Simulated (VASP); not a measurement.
# What PBE and HSE06 cost for Mg8Se4S4

The system is an interface cell of composition Mg8Se4S4. A run at the HSE06 level (16 atoms, 6×6×1 k mesh) needed 44 min in VASP, on one NVIDIA H100 GPU and 4 MPI ranks on an AMD EPYC 7R13 (Zen 3).

Cell: 16 atoms, edges of 3.698, 3.698 and 21.705 Å, angles of 90°. Single points with forces and stress, computed with VASP 6.6.1. Settings: no spin polarisation.
- PBE (plane waves to 520 eV with PAW (Mg, S, Se); 8×8×2 mesh): 6.7 min with 1 MPI rank on an Intel Xeon; gap 2.08 eV, largest force 0.005 eV/Å
- r²SCAN (plane waves to 580 eV with PAW (Mg, S, Se); 8×8×2 mesh): 25 min with 1 MPI rank on an Intel Xeon; gap 2.72 eV, largest force 0.037 eV/Å
- HSE06 (plane waves to 520 eV with PAW (Mg, S, Se); 6×6×1 mesh; PRECFOCK = Fast; also fields on a grid): 44 min on one NVIDIA H100 GPU and 4 MPI ranks on an AMD EPYC 7R13 (Zen 3); gap 2.95 eV, largest force 0.025 eV/Å

No ratio to PBE is drawn for r²SCAN or HSE06, since the runs differ in hardware or settings. The times of r²SCAN and HSE06 include a first step with PBE, which took 8.4 min and 62 s. A busy host probably lengthened the run of HSE06.

Each step of the HSE06 run was launched with `mpirun -np 4 vasp_std > vasp.out`.

Each time is the wall time of a single run on a shared host, where other jobs can slow it. Other jobs may have used the GPU too. Gaps lie between the cell's highest filled and lowest empty level on the k mesh. Results belong to these settings; their convergence is not shown here.
